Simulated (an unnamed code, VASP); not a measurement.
# What PBE and r²SCAN cost for RbBa

The system is a crystal of composition RbBa. A run at the r²SCAN level (2 atoms, 8×8×8 k mesh) took 6.8 min in VASP, with 1 MPI rank on an AMD EPYC 7R43 (Zen 3).

Starting cell: 2 atoms, space group Fm-3m, edges of 5.927 Å, angles of 60°, 73.60 Å³ per atom. Relaxation of cell and atoms, run with the unnamed code. Settings: plane waves to 420 eV with PAW; a 12×12×12 k mesh; no spin polarisation; PBE. Result: relaxed volume 77.45 Å³/atom, no gap.

Another cell: 2 atoms, space group Fm-3m, edges of 5.034 Å, angles of 60°, 45.11 Å³ per atom. Single point with populations, run with VASP 6.6.1. Settings: plane waves to 520 eV with PAW (Ba_sv, Rb_sv); an 8×8×8 k mesh; no spin polarisation. r²SCAN took 6.8 min with 1 MPI rank on an AMD EPYC 7R43 (Zen 3). Result: no gap, pressure 4.3 GPa.

The time of r²SCAN includes a first step with PBE, which took 54 s.

Each step of the r²SCAN run was launched with `mpirun -np 1 vasp_std > vasp.out`.

Times are wall-clock times, each measured once on a shared host, where other jobs can slow it. The results hold for the settings shown, and need not be converged.
